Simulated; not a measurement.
# What PBEsol and HSE06 cost for LiSi24O48

The system is a supercell of composition LiSi24O48 with a charge of −1 per cell. A run at the HSE06 level (73 atoms, 1×1×1 shifted k mesh) took 18 s, on one NVIDIA GB300 GPU and 8 threads of an Arm Neoverse V2. Every run below took under a minute.

Cell: 73 atoms, edges of 9.902, 9.902 and 10.886 Å, angles of 90°, 90° and 120°, 12.66 Å³ per atom. Single point with forces, populations and analysis of states, run with an electronic-structure code. Settings: plane waves to 420 eV with PAW; a 1×1×1 shifted k mesh; no spin polarisation; symmetry off. HSE06 took 18 s on one NVIDIA GB300 GPU and 8 threads of an Arm Neoverse V2. Result: gap 0.84 eV, largest force 0.297 eV/Å.

At one k point in this cell, the results of HSE06 may be off.

Starting cell: 73 atoms, edges of 9.902, 9.902 and 10.886 Å, angles of 90°, 90° and 120°, 12.66 Å³ per atom. Its atoms' positions may differ from those above. Relaxation of the atoms, computed with an electronic-structure code. Further output: populations. Settings: plane waves to 420 eV with PAW; a 1×1×1 shifted k mesh; no spin polarisation; symmetry off. PBEsol took 15 s on one NVIDIA GB300 GPU and 8 threads of an Arm Neoverse V2. Result: gap 0.64 eV.

The HSE06 run was launched with `dft run in.yaml --threads 8 --pin off --max-ram 118750MiB --runs-dir r --events-out ev --progress --plain --backend cuda --devices 0,`.

Each time is the wall time of a single run on a host shared with other jobs, which makes it rough. Other jobs may have used the GPU too. The times of the program are those of a development build of December 2026. Gaps lie between the cell's highest filled and lowest empty level on the k mesh. The 1×1×1 mesh is coarse, and a denser one would cost more. The results hold for the settings shown, and need not be converged.
